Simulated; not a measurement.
# Si2PH6F2 at 3 levels of theory: results, times and hardware

Si2PH6F2 (SMILES F[SiH](F)[SiH2][PH3+]) has 11 atoms, and is taken here with a charge of +1 and with spin multiplicity 1. A run at the CCSD(T)/def2-SVP level (112 basis functions) needed 10 s, on 2 threads of an Intel Xeon Platinum 8259CL (Cascade Lake).

Neighbour distances include: Si–P 2.34 Å, Si–Si 2.37 Å, Si–F 1.59 to 1.61 Å, P–H 1.40 Å. Single points, run with an electronic-structure code. Each run used 2 threads of an Intel Xeon Platinum 8259CL (Cascade Lake).

| Method | Basis | Energy (hartree) | Correlation energy (hartree) | Wall time | Notes |
| --- | --- | --- | --- | --- | --- |
| MP2 | def2-TZVPP (272 functions) | −1121.87701 | −0.88521 | 11 s | 17 frozen orbitals |
| CCSD(T) | def2-SVP (112 functions) | −1121.14339 | −0.75181 | 10 s | 17 frozen orbitals |

No ratio is drawn from the two times, since the runs differ in settings.

Another geometry was used too. Neighbour distances include: Si–P 2.39 Å, Si–Si 2.35 Å, Si–F 1.59 Å, P–H 1.38 Å. Single point, run with an electronic-structure code. Settings: def2-SVP (112 functions); no search from other starts. r²SCAN-D4 took 2.5 s on 2 threads of an Intel Xeon Platinum 8259CL (Cascade Lake). Result: energy −1122.85143 hartree, HOMO–LUMO gap 5.57 eV.

The CCSD(T)/def2-SVP run was launched with `dft run input.yaml --threads 2 --pin off --max-ram 4350MiB --events-out events.jsonl --progress --plain --runs-dir runs`.

Times are wall-clock times, each measured once on a shared host, where other jobs can slow it. The program was a development build of December 2026, and later builds may differ in speed. Unless noted, its times include a search for a lower state from other starts. The results hold for the settings shown, and need not be converged.
